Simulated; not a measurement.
# What PBE and r²SCAN cost for Si11SbS24

The system is a supercell of composition Si11SbS24 with a charge of +1 per cell. A run at the r²SCAN level (36 atoms, 3×3×2 k mesh) took 3.8 min, on 1 thread of an AMD EPYC 9R45 (Zen 5). Every run below took under five minutes.

Starting cell: 36 atoms, edges of 9.994, 11.048 and 12.365 Å, angles of 116.1°, 97.5° and 123.6°, 24.57 Å³ per atom. Relaxation of the atoms, computed with an electronic-structure code. Further output: populations, fields on a grid and field gradients. Settings: plane waves to 420 eV with PAW; a 3×3×2 k mesh; no spin polarisation. PBE took 4.7 min on 1 thread of an AMD EPYC 9R45 (Zen 5). Result: gap 0.96 eV.

Cell: 36 atoms, edges of 9.994, 11.048 and 12.365 Å, angles of 116.1°, 97.5° and 123.6°, 24.57 Å³ per atom. Its atoms' positions may differ from those above. Single point with forces, stress, populations, fields on a grid and field gradients, computed with an electronic-structure code. Settings: plane waves to 500 eV with PAW; a 3×3×2 k mesh; no spin polarisation. r²SCAN took 3.8 min on 1 thread of an AMD EPYC 9R45 (Zen 5). Result: gap 1.25 eV, largest force 0.343 eV/Å.

The r²SCAN run was launched with `dft run input.yaml --threads 1 --pin off --max-ram 3072MiB --backend cpu --events-out ev --progress --plain --runs-dir out`.

Times are wall-clock times, each measured once on a host shared with other jobs, which makes it rough. The program was a development build of December 2026, and later builds may differ in speed. Gaps lie between the cell's highest filled and lowest empty level on the k mesh. The results hold for the settings shown, and need not be converged.
